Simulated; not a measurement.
How long does HSE06 take for InGa3P4?

The system is a periodic cell of composition InGa3P4. A run at the HSE06+SOC level (128 atoms, 1×1×1 k mesh) took 23 min, on one NVIDIA GB200 GPU and 8 threads of an Arm Neoverse V2.

Cell: 128 atoms, space group P1, edges of 15.698 Å, angles of 60°, 21.37 Å³ per atom. Single point with forces, populations and analysis of states, computed with an electronic-structure code. Settings: plane waves to 420 eV with PAW; a 1×1×1 k mesh; noncollinear spin. HSE06+SOC took 23 min on one NVIDIA GB200 GPU and 8 threads of an Arm Neoverse V2. Result: gap 2.16 eV, largest force 0.117 eV/Å.

Starting cell: 128 atoms, space group P1, edges of 15.693 Å, angles of 60°, 21.35 Å³ per atom. Relaxation of the atoms and part of the cell, run with an electronic-structure code. Further output: populations. Settings: plane waves to 420 eV with PAW; a 1×1×1 shifted k mesh; no spin polarisation. PBEsol took 7.9 s on one NVIDIA GB200 GPU and 8 threads of an Arm Neoverse V2. Result: relaxed volume 21.37 Å³/atom, gap 1.58 eV.

The HSE06+SOC run was launched with:
    dft run in.yaml --threads 8 --pin off --max-ram 118750MiB --runs-dir r --events-out ev --progress --plain --backend cuda --devices 0, --max-vram 170GiB

Each time is the wall time of a single run on a shared host, where other jobs can slow it. Other jobs may have used the GPU too. The times of the program are those of a development build of December 2026. With spin, its times can include a search for a lower state. Gaps are read on the k mesh, which can miss the band edges. Results belong to these settings; their convergence is not shown here.
